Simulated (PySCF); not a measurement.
# What B97-2 and PBE0 cost for C3H4NP

C3H4NP (SMILES C=PCC#N) has 9 atoms, and is taken here as neutral and with spin multiplicity 1. An NMR calculation at the PBE0/pcSseg-1 level (112 basis functions) needed 8.7 s in PySCF, on 1 thread of an Intel Xeon Platinum 8488C (Sapphire Rapids).

Neighbour distances: C–P 1.66 to 1.89 Å, C–N 1.16 Å, C–C 1.44 Å, C–H 1.10 Å. NMR calculations, computed with PySCF 2.14.0 (with in-house routines). Settings: density fitting. Each run used 1 thread of an Intel Xeon Platinum 8488C (Sapphire Rapids).
- B97-2 (pcSseg-2, 243 functions): 33 s; mean C shielding 75.0 ppm, mean H shielding 25.59 ppm, HOMO–LUMO gap 5.73 eV
- PBE0 (pcSseg-1, 112 functions; continuum solvent, dichloromethane): 8.7 s; mean C shielding 74.9 ppm, mean H shielding 25.34 ppm, HOMO–LUMO gap 6.11 eV

No ratio is drawn from the two times, since the runs differ in settings.

Each time is the wall time of a single run on a host shared with other jobs, which makes it rough. Results belong to these settings; their convergence is not shown here.
